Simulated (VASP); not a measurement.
# The cost of calculations on CsMg3

The system is a crystal of composition CsMg3. A relaxation of cell and atoms at the r²SCAN level (4 atoms, 5×5×3 k mesh) finished in 7.2 min in VASP, with 1 MPI rank on an Intel Xeon 6975P-C (Granite Rapids). Every run below took under ten minutes.

Starting cell: 4 atoms, space group Pmm2, edges of 3.753, 4.901 and 8.435 Å, angles of 90°, 38.78 Å³ per atom. Relaxations of cell and atoms, run with VASP 6.6.1. Settings: plane waves to 600 eV with PAW (Cs_sv, Mg); a 5×5×3 k mesh; no spin polarisation. Each one ran with 1 MPI rank on an Intel Xeon 6975P-C (Granite Rapids).

| Method | Relaxed volume (Å³/atom) | Gap (eV) | Wall time |
| --- | --- | --- | --- |
| LDA | 33.62 | none | 2.0 min |
| PBE | 37.89 | none | 2.7 min |
| SCAN | 37.72 | none | 7.6 min |
| r²SCAN | 37.86 | none | 7.2 min |

No ratio to PBE is drawn for SCAN or r²SCAN, because of possibly different numbers of steps. The cell relaxes to 37.72 Å³ per atom with SCAN, against 37.89 with PBE.

The r²SCAN run was launched with `mpirun -np 1 vasp_std > vasp.out`.

Each time is the wall time of a single run on a shared host, where other jobs can slow it. Results belong to these settings; their convergence is not shown here.
